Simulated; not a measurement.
The cost of calculations on C6H14N2Ni

C6H14N2Ni has 23 atoms, and is taken here as neutral and with spin multiplicity 1. A run at the MP2/def2-SVP level (213 basis functions) needed 8.5 s, on 4 threads of an Intel Xeon 6975P-C (Granite Rapids), building on an earlier run. Every run below took under a minute.

Neighbour distances include: Ni–N 1.95 Å, Ni–C 1.92 Å, C–N 1.31 to 1.45 Å, C–C 1.44 Å. Single points, run with an electronic-structure code. Settings: no search from other starts; started from an earlier run. Each run used 4 threads of an Intel Xeon 6975P-C (Granite Rapids).

Method     Basis                      Energy (hartree)  Correlation energy (hartree)  HOMO–LUMO gap (eV)  Dipole (D)  Wall time  Notes
PBE-D4     def2-TZVP (377 functions)  −1854.36803       –                             0.80                4.62        7.0 s      also forces
revPBE-D4  def2-TZVP (377 functions)  −1854.90302       –                             0.80                –           7.0 s
r²SCAN-D4  def2-TZVP (377 functions)  −1854.81380       –                             0.99                –           10 s
PBE0-D4    def2-TZVP (377 functions)  −1854.34674       –                             3.02                –           11 s
ωB97M-V    def2-TZVP (377 functions)  −1854.72413       –                             7.24                6.67        35 s       also forces
MP2        def2-SVP (213 functions)   −1852.12230       −1.65098                      –                   –           8.5 s      13 frozen orbitals

No ratio to PBE-D4/def2-TZVP is drawn for the higher levels, because of different settings or a start from an earlier run.

The MP2/def2-SVP run was launched with:
    dft run in.yaml --threads 4 --pin off --events-out ev --progress --plain --max-ram 9574MiB

Each time is the wall time of a single run on a shared host, where other jobs can slow it. The program was a development build of December 2026, and later builds may differ in speed. The results hold for the settings shown, and need not be converged.
